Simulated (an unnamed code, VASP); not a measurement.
# Timings for TiCo3: PBE, HSE06 and more

The system is a crystal of composition TiCo3. A run at the HSE06 level (4 atoms, 4×4×4 k mesh) needed 12 min in the unnamed code, on 2 threads of an Intel Xeon at 2.5 GHz (Skylake/Cascade Lake).

Cell: 4 atoms, space group Pm-3m, edges of 3.571 Å, angles of 90°, 11.38 Å³ per atom. Single points with forces and stress, run with the unnamed code.

| Method | Basis | k mesh | Gap (eV) | Pressure (GPa) | Net moment (μB) | Wall time | Hardware | Notes |
| --- | --- | --- | --- | --- | --- | --- | --- | --- |
| PBE | PAW, 420 eV | 8×8×8 | none | 0.8 | – | 1.6 s | 2 threads, Arm Neoverse V2 | no spin polarisation |
| PBEsol | PAW, 420 eV | 8×8×8 | none | −8.4 | – | 1.6 s | 2 threads, Arm Neoverse V2 | no spin polarisation |
| r²SCAN | PAW, 500 eV | 8×8×8 | none | 3.1 | 2.89 | 25 s | 2 threads, Arm Neoverse V2 | spin-polarised |
| HSE06 | PAW, 420 eV | 4×4×4 | none | 12.0 | 2.94 | 12 min | 2 threads, Intel Xeon at 2.5 GHz (Skylake/Cascade Lake) | spin-polarised; also bands on a path and fields on a grid |
| PBE0 | PAW, 420 eV | 4×4×4 | none | 11.8 | 2.94 | 58 s | 1 × NVIDIA H100 + 2 threads, AMD EPYC 7R13 (Zen 3) | spin-polarised |

No ratio to PBE is drawn for r²SCAN, HSE06 or PBE0, since the runs differ in hardware or settings.

The starting cell is the same as above. Relaxations of cell and atoms, computed with VASP 6.6.1. Further output: populations. Settings: plane waves to 600 eV with PAW (Co, Ti_sv); spin-polarised.

| Method | k mesh | Relaxed volume (Å³/atom) | Gap (eV) | Net moment (μB) | Hardware | Notes |
| --- | --- | --- | --- | --- | --- | --- |
| PBE+U | 6×6×6 | 11.87 | none | 2.74 | 1 MPI rank, AMD EPYC 9R45 (Zen 5) | U = 2 eV on Co, 2 eV on Ti |
| r²SCAN | 10×10×10 | 11.55 | none | 2.76 | 1 MPI rank, Intel Xeon |  |

The HSE06 run was launched with `dft run input.yaml --threads 2 --pin off --max-ram 5632MiB --backend cpu --events-out ev --progress --plain --runs-dir out`.

Times are wall-clock times, each measured once on a shared host, where other jobs can slow it. Other jobs may have used the GPU too. The unnamed code was a development build of December 2026, and later builds may differ in speed. With spin, its times can include a search for a lower state. Some runs may not have reached the lowest state. The results hold for the settings shown, and need not be converged.
